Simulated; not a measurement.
# Timings for GeH3OF3: PBE, CCSD(T) and more

GeH3OF3 has 8 atoms, and is taken here as neutral and with spin multiplicity 1. A run at the CCSD(T)/def2-TZVPP level (214 basis functions) finished in 84 s, on 8 threads of an Arm Neoverse V1.

Neighbour distances: Ge–F 1.71 to 1.72 Å, Ge–O 1.89 Å, Ge–H 1.78 Å, O–H 0.97 to 1.20 Å. The geometry comes from a search for a transition state. Single points, computed with an electronic-structure code. Each run used 8 threads of an Arm Neoverse V1.

| Method | Basis | Energy (hartree) | Correlation energy (hartree) | HOMO–LUMO gap (eV) | Wall time | Notes |
| --- | --- | --- | --- | --- | --- | --- |
| BLYP-D4 | def2-TZVPP (214 functions) | −2453.82034 | – | – | 0.95 s |  |
| PBE-D4 | def2-TZVPP (214 functions) | −2453.11929 | – | – | 0.95 s |  |
| B97M-V | def2-TZVPP (214 functions) | −2453.26989 | – | – | 3.7 s |  |
| r²SCAN-D4 | def2-TZVPP (214 functions) | −2453.62993 | – | – | 2.1 s |  |
| HF | STO-3G (41 functions) | −2421.34540 | – | – | 0.15 s |  |
| B3LYP-D4 | def2-TZVPP (214 functions) | −2453.84143 | – | – | 1.4 s |  |
| PBE0-D4 | def2-TZVPP (214 functions) | −2453.16405 | – | 8.46 | 1.4 s |  |
| ωB97M-V | def2-TZVPP (214 functions) | −2453.57515 | – | – | 3.8 s |  |
| PBE-QIDH | def2-TZVPP (214 functions) | −2452.79464 | – | – | 2.6 s | 13 frozen orbitals |
| MP2 | def2-QZVPP (407 functions) | −2452.20406 | −1.64230 | – | 8.5 s | 13 frozen orbitals |
| RPA@PBE | def2-TZVPP (214 functions) | −2452.32940 | −1.92138 | – | 2.5 s | 13 frozen orbitals |
| CCSD(T) | def2-TZVPP (214 functions) | −2451.82602 | −1.32506 | – | 84 s | 13 frozen orbitals |

At the same numerical settings on the same kind of machine, PBE-QIDH/def2-TZVPP took about 0.70 times as long as B97M-V/def2-TZVPP, RPA@PBE/def2-TZVPP about 0.69 times and CCSD(T)/def2-TZVPP about 23 times. A ratio under one can come from fewer iterations or a quieter host. No ratio to B97M-V/def2-TZVPP is drawn for MP2/def2-QZVPP, since the runs differ in settings.

The CCSD(T)/def2-TZVPP run was launched with `dft run in.yaml --threads 8 --pin off --events-out ev --progress --plain --max-ram 19148MiB`.

Each time is the wall time of a single run on a shared host, where other jobs can slow it. The times of the program are those of a development build of December 2026. Unless noted, its times include a search for a lower state from other starts. Results belong to these settings; their convergence is not shown here.
